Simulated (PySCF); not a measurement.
# Timings for InI2F: PBE, CCSD(T) and more

InI2F has 4 atoms, and is taken here as neutral and with spin multiplicity 1. A run at the CCSD(T)/def2-SVP level (92 basis functions) took 84 s in PySCF, on 2 threads of an Intel Xeon Platinum 8259CL (Cascade Lake). Every run below took under five minutes.

Neighbour distances: In–I 2.62 Å, In–F 1.94 Å. Single points, computed with PySCF 2.14.0. Settings: density fitting; core potential. Each one ran with 2 threads of an Intel Xeon Platinum 8259CL (Cascade Lake).

| Method | Basis | Energy (hartree) | Correlation energy (hartree) | HOMO–LUMO gap (eV) | Dipole (D) | Wall time | Notes |
| --- | --- | --- | --- | --- | --- | --- | --- |
| PBE-D4 | def2-TZVPP (181 functions) | −885.47479 | – | 3.19 | 1.83 | 21 s |  |
| SVWN5 | def2-TZVPP (181 functions) | −883.83680 | – | 3.04 | 1.94 | 16 s |  |
| r²SCAN-D4 | def2-TZVPP (181 functions) | −885.85179 | – | 3.65 | 1.84 | 29 s |  |
| B3LYP-D4 | def2-TZVPP (181 functions) | −885.84806 | – | 4.57 | 1.95 | 13 s |  |
| PBE0-D4 | def2-TZVPP (181 functions) | −885.52234 | – | 5.11 | 1.92 | 13 s |  |
| ωB97M-V | def2-TZVPP (181 functions) | −885.47744 | – | 9.04 | 1.86 | 68 s |  |
| B2PLYP | def2-TZVPP (181 functions) | −884.98786 | – | – | – | 14 s | 13 frozen orbitals |
| MP2 | def2-TZVPP (181 functions) | −883.67986 | −1.50841 | – | – | 5.1 s | 13 frozen orbitals |
| CCSD(T) | def2-SVP (92 functions) | −882.54257 | −0.52748 | – | – | 84 s | 13 frozen orbitals |

On like hardware and at like settings, ωB97M-V/def2-TZVPP took about 3.3 times as long as PBE-D4/def2-TZVPP, B2PLYP/def2-TZVPP about 0.67 times and MP2/def2-TZVPP about 0.24 times. A ratio under one can come from fewer iterations or a quieter host. No ratio to PBE-D4/def2-TZVPP is drawn for CCSD(T)/def2-SVP, since the runs differ in settings.

The CCSD(T)/def2-SVP run was launched with `python input.py`.

Each time is the wall time of a single run on a host shared with other jobs, which makes it rough. Results belong to these settings; their convergence is not shown here.
